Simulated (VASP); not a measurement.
Timings for Au2ZnSiS4: PBE and r²SCAN

The system is a crystal of composition Au2ZnSiS4. A run at the r²SCAN level (16 atoms, 4×4×4 k mesh) needed 31 min in VASP, with 1 MPI rank on an AMD EPYC (Zen 5).

Cell: 16 atoms, space group Pmn2_1, edges of 7.668, 6.599 and 6.330 Å, angles of 90°, 20.02 Å³ per atom. Single point with forces and stress, computed with VASP 6.6.1. Settings: plane waves to 520 eV with PAW (Au, S, Si, Zn); a 4×4×4 k mesh; no spin polarisation. r²SCAN took 31 min with 1 MPI rank on an AMD EPYC (Zen 5). Result: gap 0.50 eV, pressure 1.8 GPa, largest force 1.786 eV/Å.

The forces show that the atoms are well away from equilibrium. The time of r²SCAN includes a first step with PBE, which took 9.3 min.

Another cell: 16 atoms, space group Pmn2_1, edges of 7.646, 6.579 and 6.311 Å, angles of 90°, 19.84 Å³ per atom. Single point with forces and stress, run with VASP 6.6.1. Settings: plane waves to 500 eV with PAW (Au, S, Si, Zn); a 4×4×4 k mesh; no spin polarisation. PBE took 8.9 min with 1 MPI rank on an Intel Xeon (Emerald Rapids). Result: gap 0.19 eV, pressure 4.8 GPa, largest force 1.628 eV/Å.

The forces show that the atoms are well away from equilibrium.

Each step of the r²SCAN run was launched with:
    mpirun -np 1 vasp_std > vasp.out

Times are wall-clock times, each measured once on a shared host, where other jobs can slow it. Gaps are read on the k mesh, which can miss the band edges. Results belong to these settings; their convergence is not shown here.
